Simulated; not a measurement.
# C6H5ClSi: results and run times by method

C6H5ClSi (SMILES C#C[SiH]1C=CC(Cl)=C1) has 13 atoms, and is taken here as neutral and with spin multiplicity 1. A run at the r²SCAN-D4/def2-SVP level (145 basis functions) finished in 4.2 s, on 2 threads of an Arm Neoverse V2. Every run below took under ten seconds.

Neighbour distances include: C–Cl 1.73 Å, Si–C 1.85 to 1.89 Å, C–C 1.20 to 1.46 Å, Si–H 1.46 Å. Single points, computed with an electronic-structure code. Each run used 2 threads of an Arm Neoverse V2.
- r²SCAN-D4 (def2-SVP, 145 functions; no search from other starts): 4.2 s; energy −980.64337 hartree, HOMO–LUMO gap 3.42 eV
- HF (STO-3G, 53 functions): 0.36 s; energy −967.41149 hartree

No ratio is drawn from the two times, since the runs differ in settings.

The r²SCAN-D4/def2-SVP run was launched with `dft run input.yaml --threads 2 --pin off --max-ram 5220MiB --events-out events.jsonl --progress --plain --runs-dir runs`.

Times are wall-clock times, each measured once on a host shared with other jobs, which makes it rough. The times of the program are those of a development build of December 2026. Unless noted, its times include a search for a lower state from other starts. Results belong to these settings; their convergence is not shown here.
